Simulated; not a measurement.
# How long does PBE0 take for CHAlNNa?

CHAlNNa has 5 atoms, and is taken here as neutral and with spin multiplicity 3, which need not be its ground state. A run at the PBE0/def2-TZVPD level (161 basis functions) finished in 28 s, on 1 thread of an Intel Xeon at 2.5 GHz (Skylake/Cascade Lake). Every run below took under a minute.

Neighbour distances include: Na–Al 2.95 Å, Al–C 2.09 Å, Na–N 2.42 Å, Na–C 2.56 Å. Single point, computed with an electronic-structure code. Settings: def2-TZVPD (161 functions); unrestricted. PBE0 took 28 s on 1 thread of an Intel Xeon at 2.5 GHz (Skylake/Cascade Lake). Result: energy −497.83596 hartree.

Another geometry was used too. Neighbour distances include: Na–Al 2.72 Å, Al–C 2.03 Å, Na–N 2.25 Å, Na–C 2.62 Å. Single point, run with an electronic-structure code. Settings: def2-SVP (66 functions); unrestricted; no search from other starts. r²SCAN-D4 took 7.2 s on 1 thread of an Intel Xeon at 2.5 GHz (Skylake/Cascade Lake). Result: energy −497.79826 hartree.

The PBE0/def2-TZVPD run was launched with `dft run input.yaml --threads 1 --pin off --max-ram 2610MiB --events-out events.jsonl --progress --plain --runs-dir runs`.

Each time is the wall time of a single run on a shared host, where other jobs can slow it. The times of the program are those of a development build of December 2026. Unless noted, its times include a search for a lower state from other starts. The results hold for the settings shown, and need not be converged.
